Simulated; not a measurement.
# The cost of calculations on CH6OSn

CH6OSn has 9 atoms, and is taken here as neutral and with spin multiplicity 1. A run at the CCSD(T)/def2-TZVPP level (196 basis functions) took 58 s, on 4 threads of an Arm Neoverse V2. Every run below took under a minute.

Neighbour distances include: Sn–O 1.97 Å, Sn–C 2.12 Å, Sn–H 1.71 Å, O–H 0.96 Å. The geometry need not be a minimum. Single points, computed with an electronic-structure code. Settings: core potential. Each one ran with 4 threads of an Arm Neoverse V2.

| Method | Basis | Energy (hartree) | Correlation energy (hartree) | HOMO–LUMO gap (eV) | Wall time | Notes |
| --- | --- | --- | --- | --- | --- | --- |
| BLYP-D4 | def2-TZVPP (196 functions) | −331.20463 | – | – | 1.3 s |  |
| PBE-D4 | def2-TZVPP (196 functions) | −331.14744 | – | – | 1.2 s |  |
| B97M-V | def2-TZVPP (196 functions) | −331.27387 | – | – | 6.0 s |  |
| r²SCAN-D4 | def2-TZVPP (196 functions) | −331.30900 | – | – | 2.6 s |  |
| B3LYP-D4 | def2-TZVPP (196 functions) | −331.38128 | – | – | 1.4 s |  |
| PBE0-D4 | def2-TZVPP (196 functions) | −331.16671 | – | 7.79 | 1.6 s |  |
| ωB97M-V | def2-TZVPP (196 functions) | −331.18418 | – | – | 5.5 s |  |
| PBE-QIDH | def2-TZVPP (196 functions) | −330.95404 | – | – | 3.0 s | 6 frozen orbitals |
| MP2 | def2-QZVPP (376 functions) | −330.64202 | −1.00831 | – | 9.0 s | 6 frozen orbitals |
| RPA@PBE | def2-TZVPP (196 functions) | −330.76699 | −1.18625 | – | 4.0 s | 6 frozen orbitals |
| CCSD(T) | def2-TZVPP (196 functions) | −330.43457 | −0.80912 | – | 58 s | 6 frozen orbitals |

At the same numerical settings on the same kind of machine, PBE-QIDH/def2-TZVPP took about 2.5 times as long as PBE-D4/def2-TZVPP, RPA@PBE/def2-TZVPP about 3.3 times and CCSD(T)/def2-TZVPP about 48 times. No ratio to PBE-D4/def2-TZVPP is drawn for MP2/def2-QZVPP, since the runs differ in settings.

The CCSD(T)/def2-TZVPP run was launched with `dft run in.yaml --threads 4 --pin off --events-out ev --progress --plain --max-ram 9574MiB`.

Times are wall-clock times, each measured once on a host shared with other jobs, which makes it rough. The times of the program are those of a development build of December 2026. Unless noted, its times include a search for a lower state from other starts. Results belong to these settings; their convergence is not shown here.
